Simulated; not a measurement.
# CClF2NOSi at 11 levels of theory: results, times and hardware

CClF2NOSi (SMILES O=C=N[Si](F)(F)Cl) has 7 atoms, and is taken here as neutral and with spin multiplicity 1. A run at the CCSD(T)/def2-TZVPP level (239 basis functions) took 3.4 min, on 4 threads of an Arm Neoverse V1. Every run below took under five minutes.

Neighbour distances include: Si–Cl 2.01 Å, Si–F 1.57 Å, Si–N 1.67 Å, C–O 1.16 Å. Single points, computed with an electronic-structure code. Each one ran with 4 threads of an Arm Neoverse V1.

| Method | Basis | Energy (hartree) | Correlation energy (hartree) | HOMO–LUMO gap (eV) | Dipole (D) | Wall time | Notes |
| --- | --- | --- | --- | --- | --- | --- | --- |
| BLYP-D4 | def2-TZVPP (239 functions) | −1117.86963 | – | 6.98 | – | 1.9 s |  |
| revPBE-D4 | def2-TZVPP (239 functions) | −1117.64711 | – | 7.04 | – | 1.8 s |  |
| B97M-V | def2-TZVPP (239 functions) | −1117.60611 | – | 7.88 | – | 7.0 s |  |
| r²SCAN-D4 | def2-TZVPP (239 functions) | −1117.68280 | – | 7.66 | 0.39 | 4.7 s | also forces |
| CAM-B3LYP-D4 | def2-TZVPP (239 functions) | −1117.81844 | – | 12.03 | – | 3.5 s |  |
| HSE06-D4 | def2-TZVPP (239 functions) | −1117.22363 | – | 8.71 | – | 3.3 s |  |
| PBE0-D4 | def2-TZVPP (239 functions) | −1117.25332 | – | 9.49 | – | 3.1 s |  |
| PBE-QIDH | def2-TZVPP (239 functions) | −1117.03399 | – | – | – | 5.5 s | 15 frozen orbitals |
| MP2 | def2-QZVPP (425 functions) | −1116.44805 | −1.46782 | – | – | 17 s | 15 frozen orbitals |
| RPA@PBE | def2-TZVPP (239 functions) | −1116.89118 | −2.03889 | – | – | 4.5 s | 15 frozen orbitals |
| CCSD(T) | def2-TZVPP (239 functions) | −1116.35419 | −1.41324 | – | – | 3.4 min | 15 frozen orbitals |

On like hardware and at like settings, PBE-QIDH/def2-TZVPP took about 3.0 times as long as BLYP-D4/def2-TZVPP, RPA@PBE/def2-TZVPP about 2.4 times and CCSD(T)/def2-TZVPP about 110 times. No ratio to BLYP-D4/def2-TZVPP is drawn for r²SCAN-D4/def2-TZVPP or MP2/def2-QZVPP, since the runs differ in settings.

Neighbour distances at the start include: Si–Cl 2.04 Å, Si–F 1.61 Å, Si–N 1.69 Å, C–O 1.18 Å. Geometry optimisations, run with an electronic-structure code.

| Method | Basis | Energy (hartree) | Dipole (D) | Wall time | Hardware |
| --- | --- | --- | --- | --- | --- |
| r²SCAN-D4 | def2-SVP (106 functions) | −1116.95341 | 0.46 | 63 s | 1 thread, Arm Neoverse V2 |
| PBE0-D4 | def2-TZVP (229 functions) | −1117.25308 | 0.44 | 51 s | 4 threads, Arm Neoverse V1 |

No ratio is drawn from the two times, since the runs differ in hardware and settings.

The CCSD(T)/def2-TZVPP run was launched with `dft run in.yaml --threads 4 --pin off --events-out ev --progress --plain --max-ram 10444MiB`.

Each time is the wall time of a single run on a shared host, where other jobs can slow it. The times of the program are those of a development build of December 2026. Unless noted, its times include a search for a lower state from other starts. The results hold for the settings shown, and need not be converged.
